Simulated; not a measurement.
# The cost of calculations on Sr2CdSe3

The system is a crystal of composition Sr2CdSe3. A run at the r²SCAN level (6 atoms, 8×8×8 k mesh) finished in 39 s, on 2 threads of an Arm Neoverse V1. Every run below took under a minute.

Cell: 6 atoms, space group I4/mmm, edges of 9.564 Å, angles of 153.8°, 153.8° and 37.4°, 28.39 Å³ per atom. Single points with forces, stress and bands on a path, run with an electronic-structure code. Settings: an 8×8×8 k mesh; no spin polarisation. Each one ran with 2 threads of an Arm Neoverse V1.

| Method | Basis | Gap (eV) | Pressure (GPa) | Largest force (eV/Å) | Wall time |
| --- | --- | --- | --- | --- | --- |
| PBE | PAW, 420 eV | 0.82 | 0.8 | 0.051 | 19 s |
| r²SCAN | PAW, 500 eV | 1.30 | 0.0 | 0.003 | 39 s |

No ratio is drawn from the two times, since the runs differ in settings.

The r²SCAN run was launched with `dft run input.yaml --threads 2 --pin off --max-ram 3686MiB --backend cpu --events-out ev --progress --plain --runs-dir out`.

Each time is the wall time of a single run on a host shared with other jobs, which makes it rough. The program was a development build of December 2026, and later builds may differ in speed. Gaps are read on the k mesh, which can miss the band edges. Results belong to these settings; their convergence is not shown here.
